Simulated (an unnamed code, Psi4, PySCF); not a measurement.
YN3H6: results and run times by method

YN3H6 (SMILES [NH2][Y]([NH2])[NH2]) has 10 atoms, and is taken here as neutral and with spin multiplicity 1. A run at the CCSD(T)/def2-TZVPP level (233 basis functions) took 2.4 min in the unnamed code, on 4 threads of an Arm Neoverse V1.

Neighbour distances: Y–N 2.15 Å, N–H 1.01 Å. Single points, computed with the unnamed code. Settings: core potential. Hardware for each run: 4 threads of an Arm Neoverse V1.

Method     Basis                       Energy (hartree)  Correlation energy (hartree)  HOMO–LUMO gap (eV)  Wall time  Notes
LDA        def2-TZVPP (233 functions)  −204.88251        –                             3.13                1.1 s
BLYP-D4    def2-TZVPP (233 functions)  −206.30112        –                             3.03                2.1 s
B97M-V     def2-TZVPP (233 functions)  −206.35627        –                             3.52                8.0 s
r²SCAN-D4  def2-TZVPP (233 functions)  −206.29893        –                             3.83                3.8 s      also forces
HSE06-D4   def2-TZVPP (233 functions)  −206.16230        –                             4.42                2.5 s
PBE0-D4    def2-TZVPP (233 functions)  −206.17275        –                             5.18                2.1 s
ωB97X-V    def2-TZVPP (233 functions)  −206.29628        –                             9.26                7.5 s
B2PLYP     def2-TZVPP (233 functions)  −206.16644        –                             –                   5.5 s      3 frozen orbitals
MP2        def2-QZVPP (432 functions)  −205.94617        −1.02097                      –                   14 s       3 frozen orbitals
RPA@PBE    def2-TZVPP (233 functions)  −206.30817        −1.44471                      –                   6.0 s      3 frozen orbitals
CCSD(T)    def2-TZVPP (233 functions)  −205.89638        −0.98317                      –                   2.4 min    3 frozen orbitals

With matching settings and hardware, B2PLYP/def2-TZVPP took about 5.2 times as long as LDA/def2-TZVPP, RPA@PBE/def2-TZVPP about 5.7 times and CCSD(T)/def2-TZVPP about 140 times. No ratio to LDA/def2-TZVPP is drawn for r²SCAN-D4/def2-TZVPP or MP2/def2-QZVPP, since the runs differ in settings.

Neighbour distances: Y–N 2.15 Å, N–H 1.01 Å. Single points, computed with PySCF 2.14.0. Settings: density fitting; core potential. Hardware for each run: 2 threads of an Intel Xeon Platinum 8259CL (Cascade Lake).

Method     Basis                       Energy (hartree)  Correlation energy (hartree)  HOMO–LUMO gap (eV)  Notes
PBE-D4     def2-TZVPP (233 functions)  −206.18139        –                             3.16
r²SCAN-D4  def2-TZVPP (233 functions)  −206.29902        –                             3.83
PBE0-D4    def2-TZVPP (233 functions)  −206.17281        –                             5.18
PBE-QIDH   def2-TZVPP (233 functions)  −206.09387        –                             –                   3 frozen orbitals
MP2        def2-TZVPP (233 functions)  −205.83721        −0.92402                      –                   3 frozen orbitals
CCSD(T)    def2-TZVP (169 functions)   −205.85049        −0.94535                      –                   3 frozen orbitals

Neighbour distances: Y–N 2.15 Å, N–H 1.01 Å. Single points, computed with Psi4 1.11. Settings: density fitting; core potential. Hardware for each run: 2 threads of an Intel Xeon 6975P-C (Granite Rapids).

Method     Basis                       Energy (hartree)  Correlation energy (hartree)  HOMO–LUMO gap (eV)  Notes
PBE-D4     def2-TZVPP (233 functions)  −206.18137        –                             3.16
r²SCAN-D4  def2-TZVPP (233 functions)  −206.29901        –                             3.84
B3LYP-D4   def2-TZVPP (233 functions)  −206.40792        –                             4.64
MP2        def2-QZVPP (432 functions)  −205.94596        −1.02081                      –                   3 frozen orbitals; density fitting for correlation
CCSD(T)    def2-TZVPP (233 functions)  −205.89694        −0.98377                      –                   3 frozen orbitals; density fitting for correlation

No ratio to PBE-D4/def2-TZVPP is drawn for the higher levels, since the runs differ in settings.

The CCSD(T)/def2-TZVPP (unnamed code) run was launched with:
    dft run in.yaml --threads 4 --pin off --events-out ev --progress --plain --max-ram 10444MiB

Times are wall-clock times, each measured once on a host shared with other jobs, which makes it rough. The times of the unnamed code are those of a development build of December 2026. Unless noted, its times include a search for a lower state from other starts. Results belong to these settings; their convergence is not shown here.
